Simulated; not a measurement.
# LuH3: results and run times by method

The system is a crystal of composition LuH3. A run at the r²SCAN level (8 atoms, 12×12×6 k mesh) took 9.3 s, on 1 thread of an AMD EPYC 9R45 (Zen 5). Every run below took under ten seconds.

Cell: 8 atoms, space group P6_3/mmc, edges of 3.547, 3.547 and 6.385 Å, angles of 90°, 90° and 120°, 8.70 Å³ per atom. Single points with forces and stress, run with an electronic-structure code. Settings: no spin polarisation. Each one ran with 1 thread of an AMD EPYC 9R45 (Zen 5).
- PBE (plane waves to 420 eV with PAW; 6×6×4 mesh): 1.6 s; no gap, pressure −0.2 GPa, largest force 0.019 eV/Å
- r²SCAN (plane waves to 500 eV with PAW; 12×12×6 mesh): 9.3 s; no gap, pressure −1.2 GPa, largest force 0.047 eV/Å

No cost ratio is given, since the runs differ in settings.

The r²SCAN run was launched with `dft run input.yaml --threads 1 --pin off --max-ram 2560MiB --backend cpu --events-out ev --progress --plain --runs-dir out`.

Times are wall-clock times, each measured once on a host shared with other jobs, which makes it rough. The times of the program are those of a development build of December 2026. The results hold for the settings shown, and need not be converged.
